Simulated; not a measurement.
CH3B2 at 5 levels of theory: results, times and hardware

CH3B2 has 6 atoms, and is taken here as neutral and with spin multiplicity 2. A run at the B3LYP-D4/def2-TZVPP level (135 basis functions) took 46 s, on 2 threads of an Arm Neoverse V2. Every run below took under five minutes.

Neighbour distances: B–C 1.53 Å, B–B 1.52 Å, C–H 1.09 to 1.10 Å. Single points, run with an electronic-structure code. Settings: def2-TZVPP (135 functions); unrestricted. Each run used 2 threads of an Arm Neoverse V2.

Method     Energy (hartree)  Wall time
PBE-D4     −89.29851         27 s
r²SCAN-D4  −89.38854         83 s
B3LYP-D4   −89.45486         46 s
PBE0-D4    −89.31856         47 s
ωB97M-V    −89.37577         1.7 min

No ratio to PBE-D4 is drawn for the higher levels, because of searches for a lower state. ⟨S²⟩ of the unrestricted determinant reaches 1.76, against 0.75 for a pure spin state.

The B3LYP-D4 run was launched with:
    dft run in.yaml --threads 2 --pin off --events-out ev --progress --plain --max-ram 4352MiB

Times are wall-clock times, each measured once on a host shared with other jobs, which makes it rough. The program was a development build of December 2026, and later builds may differ in speed. Unless noted, its times include a search for a lower state from other starts. Results belong to these settings; their convergence is not shown here.
